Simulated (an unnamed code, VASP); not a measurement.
# What PBE and r²SCAN cost for LaH3

The system is a crystal of composition LaH3. A run at the r²SCAN level (8 atoms, 12×12×6 k mesh) took 12 s in the unnamed code, on 1 thread of an Intel Xeon 6975P-C (Granite Rapids).

Cell: 8 atoms, space group P6_3/mmc, edges of 3.988, 3.988 and 7.158 Å, angles of 90°, 90° and 120°, 12.32 Å³ per atom. Single points with forces and stress, computed with the unnamed code. Settings: no spin polarisation. Hardware for each run: 1 thread of an Intel Xeon 6975P-C (Granite Rapids).

| Method | Basis | k mesh | Gap (eV) | Pressure (GPa) | Largest force (eV/Å) | Wall time |
| --- | --- | --- | --- | --- | --- | --- |
| PBE | PAW, 420 eV | 6×6×2 | 0.57 | 0.0 | 0.011 | 1.1 s |
| r²SCAN | PAW, 500 eV | 12×12×6 | 0.87 | 0.1 | 0.041 | 12 s |

No ratio is drawn from the two times, since the runs differ in settings.

Starting cell: 8 atoms, space group P6_3/mmc, edges of 3.948, 3.948 and 7.047 Å, angles of 90°, 90° and 120°, 11.89 Å³ per atom. Relaxation of cell and atoms, run with VASP 6.6.1. Settings: plane waves to 550 eV with PAW (H, La); a 6×6×4 k mesh; no spin polarisation; r²SCAN+rVV10. Result: relaxed volume 12.20 Å³/atom, gap 0.80 eV.

The r²SCAN run was launched with `dft run input.yaml --threads 1 --pin off --max-ram 2560MiB --backend cpu --events-out ev --progress --plain --runs-dir out`.

Each time is the wall time of a single run on a shared host, where other jobs can slow it. The unnamed code was a development build of December 2026, and later builds may differ in speed. Gaps are read on the k mesh, which can miss the band edges. The results hold for the settings shown, and need not be converged.
